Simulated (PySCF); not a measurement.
# Timings for C7H10O3: ωB97X-D and PBE0

C7H10O3 (SMILES CC(CC=O)=C(C)OC=O) has 20 atoms, and is taken here as neutral and with spin multiplicity 1. A run at the PBE0/def2-SVP level (190 basis functions) took 30 s in PySCF, on 1 thread of an AMD EPYC. Every run below took under five minutes.

Neighbour distances: C–O 1.19 to 1.41 Å, C–C 1.33 to 1.51 Å, C–H 1.08 to 1.11 Å. NMR calculation, computed with PySCF 2.14.0 (with in-house routines). Settings: 6-31G* (160 functions); density fitting. ωB97X-D took 75 s on 1 thread of an AMD EPYC. Result: mean C shielding 100.3 ppm, mean H shielding 28.97 ppm, HOMO–LUMO gap 9.98 eV.

The geometry is the same as above. Single point, computed with PySCF 2.14.0 (with in-house routines). Settings: def2-SVP (190 functions); density fitting. PBE0 took 30 s on 1 thread of an AMD EPYC. Result: energy −497.47829 hartree, HOMO–LUMO gap 6.20 eV, dipole 3.73 D.

Times are wall-clock times, each measured once on a shared host, where other jobs can slow it. Results belong to these settings; their convergence is not shown here.
